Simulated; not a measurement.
# The cost of calculations on C34H30O6Si2

C34H30O6Si2 (SMILES C[Si](C)(C)C#Cc1ccc(-c2ccc(-c3ccc(-c4ccc(-c5ccc(-c6ccc(C#C[Si](C)(C)C)o6)o5)o4)o3)o2)o1) has 72 atoms, and is taken here as neutral and with spin multiplicity 3, which need not be its ground state. A run at the PBE0-D4/def2-TZVP level (1494 basis functions) needed 48 s, on one NVIDIA H100 GPU and 4 threads of an AMD EPYC 7R13 (Zen 3). Every run below took under a minute.

Neighbour distances: Si–C 1.85 to 1.89 Å, C–O 1.36 to 1.38 Å, C–C 1.24 to 1.44 Å, C–H 1.09 to 1.11 Å. Single points, run with an electronic-structure code. Settings: def2-TZVP (1494 functions); unrestricted; no search from other starts; density fitting. Each run used one NVIDIA H100 GPU and 4 threads of an AMD EPYC 7R13 (Zen 3).

| Method | Energy (hartree) | Wall time | Notes |
| --- | --- | --- | --- |
| PBE-D4 | −2342.20020 | 22 s | started from an earlier run |
| PBE0-D4 | −2342.31195 | 48 s |  |

No cost ratio is given, since the runs differ in settings.

The PBE0-D4 run was launched with `dft run in.yaml --threads 4 --pin off --events-out ev --progress --plain --max-ram 66560MiB --backend cuda --devices 0, --max-vram 37GiB`.

Each time is the wall time of a single run on a shared host, where other jobs can slow it. Other jobs may have used the GPU too. The times of the program are those of a development build of December 2026. Results belong to these settings; their convergence is not shown here.
